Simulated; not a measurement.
# CH3AlF2Se: results and run times by method

CH3AlF2Se (SMILES C[Se][Al]([F])[F]) has 8 atoms, and is taken here as neutral and with spin multiplicity 3, which need not be its ground state. A run at the PBE0/def2-TZVPD level (244 basis functions) took 35 s, on 2 threads of an Arm Neoverse V2. Every run below took under a minute.

Neighbour distances: Al–Se 2.27 Å, C–Se 1.97 Å, Al–F 1.65 to 1.66 Å, C–H 1.10 Å. Single point, computed with an electronic-structure code. Settings: def2-TZVPD (244 functions); unrestricted. PBE0 took 35 s on 2 threads of an Arm Neoverse V2. Result: energy −2883.09115 hartree.

Another geometry was used too. Neighbour distances: Al–Se 2.28 Å, C–Se 1.98 Å, Al–F 1.65 Å, C–H 1.09 Å. Single point, run with an electronic-structure code. Settings: def2-SVP (107 functions); unrestricted; no search from other starts. r²SCAN-D4 took 6.0 s on 2 threads of an Arm Neoverse V2. Result: energy −2882.89894 hartree.

The PBE0/def2-TZVPD run was launched with `dft run input.yaml --threads 2 --pin off --max-ram 5220MiB --events-out events.jsonl --progress --plain --runs-dir runs`.

Times are wall-clock times, each measured once on a shared host, where other jobs can slow it. The program was a development build of December 2026, and later builds may differ in speed. Unless noted, its times include a search for a lower state from other starts. Results belong to these settings; their convergence is not shown here.
